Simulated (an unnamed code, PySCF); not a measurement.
# How long does MP2 take for CH11PSi3?

CH11PSi3 (SMILES [SiH3]C[SiH2]P[SiH3]) has 16 atoms, and is taken here as neutral and with spin multiplicity 1. A run at the MP2/def2-TZVPP level (353 basis functions) finished in 9.9 s in the unnamed code, on 4 threads of an Arm Neoverse V1.

Neighbour distances include: Si–P 2.23 to 2.24 Å, Si–C 1.90 Å, P–H 1.38 Å, Si–H 1.46 to 1.47 Å. TDDFT calculations with polarisability, computed with PySCF 2.14.0 (with in-house routines). Settings: density fitting. Each run used 1 thread of an Arm Neoverse V1.
- OLYP (def2-TZVP, 245 functions; 1 singlet and 2 triplets; Tamm–Dancoff; continuum solvent, acetonitrile): lowest singlet excitation 5.39 eV, HOMO–LUMO gap 5.29 eV
- PBE0 (def2-SVPD, 204 functions; 6 singlets and 2 triplets): lowest singlet excitation 5.76 eV, HOMO–LUMO gap 6.97 eV

Another geometry was used too. Neighbour distances include: Si–P 2.27 to 2.28 Å, Si–C 1.89 Å, P–H 1.43 Å, Si–H 1.49 Å. Single points, run with the unnamed code. Each run used 4 threads of an Arm Neoverse V1.
- MP2 (def2-TZVPP, 353 functions; 21 frozen orbitals): 9.9 s; energy −1252.60457 hartree, correlation energy −0.72147 hartree
- CCSD(T) (def2-SVP, 141 functions; 21 frozen orbitals): 13 s; energy −1252.09994 hartree, correlation energy −0.68743 hartree

No ratio is drawn from the two times, since the runs differ in settings.

Neighbour distances include: Si–P 2.23 to 2.24 Å, Si–C 1.90 Å, P–H 1.38 Å, Si–H 1.46 to 1.47 Å. Single point, computed with the unnamed code. Settings: def2-SVP (141 functions); no search from other starts. r²SCAN-D4 took 2.1 s on 4 threads of an Arm Neoverse V1. Result: energy −1254.01837 hartree.

The MP2/def2-TZVPP run was launched with `dft run input.yaml --threads 4 --pin off --max-ram 7830MiB --events-out events.jsonl --progress --plain --runs-dir runs`.

Each time is the wall time of a single run on a shared host, where other jobs can slow it. The times of the unnamed code are those of a development build of December 2026. Unless noted, its times include a search for a lower state from other starts. Results belong to these settings; their convergence is not shown here.
